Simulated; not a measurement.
# How long does CCSDT(Q) take for WH4?

WH4 has 5 atoms, and is taken here with a charge of +1 and with spin multiplicity 4, which need not be its ground state. A run at the CCSDT(Q)/def2-TZVPP level (112 basis functions) took 72 s, on one NVIDIA H100 GPU and 2 threads of an AMD EPYC 7R13 (Zen 3). Every run below took under five minutes.

Neighbour distances: W–H 1.70 Å. Single points, run with an electronic-structure code. Settings: def2-TZVPP (112 functions); unrestricted; core potential.

| Method | Energy (hartree) | Correlation energy (hartree) | Wall time | Hardware | Notes |
| --- | --- | --- | --- | --- | --- |
| PBE | −68.99521 | – | 34 s | 1 × NVIDIA H100 + 2 threads, AMD EPYC 7R13 (Zen 3) |  |
| r²SCAN | −68.99698 | – | 35 s | 1 × NVIDIA H100 + 2 threads, AMD EPYC 7R13 (Zen 3) | also forces |
| HF | −68.24700 | – | 2.4 s | 1 thread, AMD EPYC 7R13 (Zen 3) |  |
| B3LYP | −68.99188 | – | 7.5 s | 1 × NVIDIA H100 + 2 threads, AMD EPYC 7R13 (Zen 3) |  |
| PBE0 | −68.94036 | – | 18 s | 1 × NVIDIA H100 + 2 threads, AMD EPYC 7R13 (Zen 3) | also forces |
| r²SCANh | −68.97040 | – | 34 s | 1 × NVIDIA H100 + 2 threads, AMD EPYC 7R13 (Zen 3) |  |
| B2PLYP | −68.74395 | – | 24 s | 1 × NVIDIA H100 + 2 threads, AMD EPYC 7R13 (Zen 3) | 4 frozen orbitals |
| RPA@PBE | −68.60827 | −0.43248 | 34 s | 1 × NVIDIA H100 + 2 threads, AMD EPYC 7R13 (Zen 3) | 4 frozen orbitals |
| CCSD(T) | −68.44961 | −0.20261 | 35 s | 1 × NVIDIA H100 + 2 threads, AMD EPYC 7R13 (Zen 3) | 4 frozen orbitals; also forces |
| CCSDT(Q) | −68.45233 | −0.20533 | 72 s | 1 × NVIDIA H100 + 2 threads, AMD EPYC 7R13 (Zen 3) | 4 frozen orbitals |

No ratio to PBE is drawn for the higher levels, because of different settings or searches for a lower state. CCSDT(Q) lies 2.72 millihartree below CCSD(T). The T1 diagnostic reaches 0.076, so coupled cluster is less dependable here than usual.

The CCSDT(Q) run was launched with `dft run in.yaml --threads 2 --pin off --events-out ev --progress --plain --max-ram 24576MiB --backend cuda --devices 0, --max-vram 18GiB`.

Times are wall-clock times, each measured once on a shared host, where other jobs can slow it. Other jobs may have used the GPU too. The times of the program are those of a development build of December 2026. Unless noted, its times include a search for a lower state from other starts. Results belong to these settings; their convergence is not shown here.
